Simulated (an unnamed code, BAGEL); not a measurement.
# C4H8 at 2 levels of theory: results, times and hardware

C4H8 has 12 atoms, and is taken here with a charge of +2 and with spin multiplicity 1. A run at the PBE0/def2-TZVPD level (220 basis functions) finished in 13 s in the unnamed code, on 2 threads of an AMD EPYC (Zen 3). Every run below took under a minute.

Neighbour distances: C–C 1.42 to 1.46 Å, C–H 1.09 to 1.11 Å. Single point, run with the unnamed code. Settings: def2-TZVPD (220 functions). PBE0 took 13 s on 2 threads of an AMD EPYC (Zen 3). Result: energy −156.16238 hartree.

Another geometry was used too. Neighbour distances: C–C 1.33 to 1.49 Å, C–H 1.09 Å. Single point, run with BAGEL 1.2.2. Settings: def2-SVP (96 functions); density fitting with svp-jkfit. HF took 1.2 s on 1 thread of an Intel Xeon at 2.3 GHz. Result: energy −155.09424 hartree, HOMO–LUMO gap 10.90 eV.

The PBE0/def2-TZVPD run was launched with `dft run input.yaml --threads 2 --pin off --max-ram 4350MiB --events-out events.jsonl --progress --plain --runs-dir runs`.

Each time is the wall time of a single run on a shared host, where other jobs can slow it. The unnamed code was a development build of December 2026, and later builds may differ in speed. Unless noted, its times include a search for a lower state from other starts. Results belong to these settings; their convergence is not shown here.
